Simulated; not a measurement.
# How long does CCSD(T) take for C3H7BS?

C3H7BS (SMILES BC1CC1S) has 12 atoms, and is taken here as neutral and with spin multiplicity 1. A run at the CCSD(T)/def2-SVP level (109 basis functions) took 17 s, on 2 threads of an Intel Xeon at 2.5 GHz (Skylake/Cascade Lake).

Neighbour distances include: C–S 1.80 Å, C–C 1.49 to 1.56 Å, B–C 1.53 Å, S–H 1.36 Å. Single points, computed with an electronic-structure code. Hardware for each run: 2 threads of an Intel Xeon at 2.5 GHz (Skylake/Cascade Lake).
- MP2 (def2-TZVPP, 264 functions; 9 frozen orbitals): 17 s; energy −540.68321 hartree, correlation energy −0.78395 hartree
- CCSD(T) (def2-SVP, 109 functions; 9 frozen orbitals): 17 s; energy −540.32293 hartree, correlation energy −0.71488 hartree

No ratio is drawn from the two times, since the runs differ in settings.

Another geometry was used too. Neighbour distances include: C–S 1.79 Å, C–C 1.47 to 1.53 Å, B–C 1.54 Å, S–H 1.33 Å. Single point, computed with an electronic-structure code. Settings: def2-SVP (109 functions); no search from other starts. r²SCAN-D4 took 4.5 s on 2 threads of an Intel Xeon at 2.5 GHz (Skylake/Cascade Lake). Result: energy −541.16347 hartree, HOMO–LUMO gap 3.74 eV.

The CCSD(T)/def2-SVP run was launched with `dft run input.yaml --threads 2 --pin off --max-ram 5220MiB --events-out events.jsonl --progress --plain --runs-dir runs`.

Each time is the wall time of a single run on a host shared with other jobs, which makes it rough. The program was a development build of December 2026, and later builds may differ in speed. Unless noted, its times include a search for a lower state from other starts. The results hold for the settings shown, and need not be converged.
